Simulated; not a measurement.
# Timings for C6H12Si: r²SCAN, CCSD(T) and more

C6H12Si (SMILES C=CC(C=C)[SiH2]C) has 19 atoms, and is taken here as neutral and with spin multiplicity 1. A run at the CCSD(T)/def2-SVP level (162 basis functions) needed 2.5 min, on 2 threads of an Intel Xeon at 2.5 GHz (Skylake/Cascade Lake).

Neighbour distances: Si–C 1.88 to 1.92 Å, C–C 1.34 to 1.50 Å, Si–H 1.49 Å, C–H 1.09 to 1.10 Å. Single points, computed with an electronic-structure code. Each run used 2 threads of an Intel Xeon at 2.5 GHz (Skylake/Cascade Lake).

| Method | Basis | Energy (hartree) | Correlation energy (hartree) | Wall time | Notes |
| --- | --- | --- | --- | --- | --- |
| MP2 | def2-TZVPP (396 functions) | −524.31615 | −1.12802 | 67 s | 11 frozen orbitals |
| CCSD(T) | def2-SVP (162 functions) | −523.87670 | −1.04738 | 2.5 min | 11 frozen orbitals |

No cost ratio is given, since the runs differ in settings.

Another geometry was used too. Neighbour distances: Si–C 1.90 to 1.93 Å, C–C 1.32 to 1.49 Å, Si–H 1.47 Å, C–H 1.08 to 1.09 Å. Single point, computed with an electronic-structure code. Settings: def2-SVP (162 functions); no search from other starts. r²SCAN-D4 took 8.1 s on 2 threads of an Intel Xeon at 2.5 GHz (Skylake/Cascade Lake). Result: energy −524.87066 hartree, HOMO–LUMO gap 5.29 eV.

The CCSD(T)/def2-SVP run was launched with `dft run input.yaml --threads 2 --pin off --max-ram 5220MiB --events-out events.jsonl --progress --plain --runs-dir runs`.

Each time is the wall time of a single run on a host shared with other jobs, which makes it rough. The times of the program are those of a development build of December 2026. Unless noted, its times include a search for a lower state from other starts. The results hold for the settings shown, and need not be converged.
